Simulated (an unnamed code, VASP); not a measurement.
# Y2CF2 at 5 levels of theory: results, times and hardware

The system is a crystal of composition Y2CF2. A run at the G₀W₀@PBE level (5 atoms, 6×6×2 k mesh) took 2.6 min in the unnamed code, on 4 threads of an Intel Xeon Platinum 8488C (Sapphire Rapids).

Cell: 5 atoms, space group P-3m1, edges of 3.664, 3.664 and 6.321 Å, angles of 90°, 90° and 120°, 14.70 Å³ per atom. Single points, computed with the unnamed code. Settings: no spin polarisation. Each one ran with 4 threads of an Intel Xeon Platinum 8488C (Sapphire Rapids).

| Method | Basis | k mesh | Gap (eV) | Pressure (GPa) | Largest force (eV/Å) | Wall time | Notes |
| --- | --- | --- | --- | --- | --- | --- | --- |
| PBE | PAW, 420 eV | 12×12×4 | 1.14 | 1.8 | 0.206 | 2.9 s | also forces, stress and bands on a path |
| r²SCAN | PAW, 500 eV | 12×12×4 | 1.43 | 0.0 | 0.001 | 3.9 s | also forces, stress and bands on a path |
| HSE06 | PAW, 420 eV | 6×6×2 | 1.94 | −0.4 | 0.206 | 60 s | also forces, stress, bands on a path and fields on a grid |
| PBE0 | PAW, 420 eV | 6×6×2 | 2.64 | −0.5 | 0.207 | 52 s | also forces, stress and bands on a path |
| G₀W₀@PBE | PAW, 420 eV | 6×6×2 | 2.00 | – | – | 2.6 min | 403 empty bands; screening to 180 eV; contour deformation |

No ratio to PBE is drawn for the higher levels, since the runs differ in settings. The 2.00 eV of G₀W₀@PBE is a quasiparticle gap; its starting point has 1.14 eV.

Starting cell: 5 atoms, space group P-3m1, edges of 3.665, 3.665 and 6.297 Å, angles of 90°, 90° and 120°, 14.65 Å³ per atom. Relaxations of cell and atoms, run with VASP 6.6.1. Settings: a 9×9×4 k mesh; no spin polarisation. Each run used 1 MPI rank on an Intel Xeon.

| Method | Basis | Relaxed volume (Å³/atom) | Gap (eV) |
| --- | --- | --- | --- |
| PBE | PAW (C, F, Y_sv), 600 eV | 14.99 | 1.18 |
| r²SCAN | PAW (C, F, Y_sv), 660 eV | 14.68 | 1.49 |

The G₀W₀@PBE run was launched with `dft run input.yaml --threads 4 --pin off --max-ram 9216MiB --backend cpu --events-out ev --progress --plain --runs-dir out`.

Times are wall-clock times, each measured once on a host shared with other jobs, which makes it rough. The times of the unnamed code are those of a development build of December 2026. Gaps are read on the k mesh, which can miss the band edges. Results belong to these settings; their convergence is not shown here.
